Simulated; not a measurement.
# What LDA and CCSD(T) cost for CH7HfNO3

CH7HfNO3 (SMILES C[NH][Hf]([OH])([OH])[OH]) has 13 atoms, and is taken here as neutral and with spin multiplicity 1. A run at the CCSD(T)/def2-SVP level (137 basis functions) needed 33 s, on 4 threads of an Arm Neoverse V2. Every run below took under a minute.

Neighbour distances include: Hf–O 1.94 to 1.95 Å, Hf–N 2.04 Å, C–N 1.45 Å, O–H 0.95 Å. Single points, run with an electronic-structure code. Settings: core potential. Each one ran with 4 threads of an Arm Neoverse V2.

| Method | Basis | Energy (hartree) | Correlation energy (hartree) | HOMO–LUMO gap (eV) | Dipole (D) | Wall time | Notes |
| --- | --- | --- | --- | --- | --- | --- | --- |
| LDA | def2-TZVPP (309 functions) | −368.58458 | – | 4.42 | – | 2.1 s |  |
| BLYP-D4 | def2-TZVPP (309 functions) | −371.07256 | – | 4.30 | – | 3.5 s |  |
| B97M-V | def2-TZVPP (309 functions) | −371.07436 | – | 4.82 | – | 17 s |  |
| r²SCAN-D4 | def2-TZVPP (309 functions) | −371.00961 | – | 5.24 | 0.54 | 7.5 s | also forces |
| HSE06-D4 | def2-TZVPP (309 functions) | −370.76783 | – | 5.73 | – | 5.0 s |  |
| LC-ωPBE | def2-TZVPP (309 functions) | −370.98323 | – | 11.04 | – | 4.3 s |  |
| PBE0-D4 | def2-TZVPP (309 functions) | −370.78509 | – | 6.48 | – | 4.7 s |  |
| B2PLYP | def2-TZVPP (309 functions) | −370.82460 | – | – | – | 9.5 s | 5 frozen orbitals |
| MP2 | def2-TZVPP (309 functions) | −370.29261 | −1.44341 | – | – | 5.5 s | 5 frozen orbitals |
| RPA@PBE | def2-TZVPP (309 functions) | −370.97255 | −2.20923 | – | – | 14 s | 5 frozen orbitals |
| CCSD(T) | def2-SVP (137 functions) | −369.60636 | −1.17210 | – | – | 33 s | 5 frozen orbitals |

On like hardware and at like settings, B2PLYP/def2-TZVPP took about 4.5 times as long as LDA/def2-TZVPP, MP2/def2-TZVPP about 2.6 times and RPA@PBE/def2-TZVPP about 6.4 times. No ratio to LDA/def2-TZVPP is drawn for r²SCAN-D4/def2-TZVPP or CCSD(T)/def2-SVP, since the runs differ in settings.

The CCSD(T)/def2-SVP run was launched with `dft run in.yaml --threads 4 --pin off --events-out ev --progress --plain --max-ram 11315MiB`.

Times are wall-clock times, each measured once on a host shared with other jobs, which makes it rough. The times of the program are those of a development build of December 2026. Unless noted, its times include a search for a lower state from other starts. The results hold for the settings shown, and need not be converged.
